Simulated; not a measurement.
# C4H2ClF3N2: results and run times by method

C4H2ClF3N2 (SMILES FC(F)(F)c1cn[nH]c1Cl) has 12 atoms, and is taken here as neutral and with spin multiplicity 1. A run at the CCSD(T)/def2-SVP level (154 basis functions) needed 3.4 min, on 2 threads of an Intel Xeon at 2.5 GHz (Skylake/Cascade Lake).

Neighbour distances include: C–Cl 1.71 Å, C–F 1.34 to 1.35 Å, N–N 1.34 Å, C–N 1.33 to 1.36 Å. Single points, computed with an electronic-structure code. Hardware for each run: 2 threads of an Intel Xeon at 2.5 GHz (Skylake/Cascade Lake).

| Method | Basis | Energy (hartree) | Correlation energy (hartree) | Wall time | Notes |
| --- | --- | --- | --- | --- | --- |
| MP2 | def2-TZVPP (349 functions) | −1021.52142 | −1.95517 | 56 s | 14 frozen orbitals |
| CCSD(T) | def2-SVP (154 functions) | −1020.34355 | −1.60666 | 3.4 min | 14 frozen orbitals |

No cost ratio is given, since the runs differ in settings.

Another geometry was used too. Neighbour distances include: C–Cl 1.70 Å, C–F 1.34 to 1.35 Å, N–N 1.33 Å, C–N 1.31 to 1.35 Å. Single point, computed with an electronic-structure code. Settings: def2-SVP (154 functions); no search from other starts. r²SCAN-D4 took 7.8 s on 2 threads of an Intel Xeon at 2.5 GHz (Skylake/Cascade Lake). Result: energy −1021.98934 hartree, HOMO–LUMO gap 5.57 eV.

The CCSD(T)/def2-SVP run was launched with `dft run input.yaml --threads 2 --pin off --max-ram 5220MiB --events-out events.jsonl --progress --plain --runs-dir runs`.

Times are wall-clock times, each measured once on a shared host, where other jobs can slow it. The program was a development build of December 2026, and later builds may differ in speed. Unless noted, its times include a search for a lower state from other starts. Results belong to these settings; their convergence is not shown here.
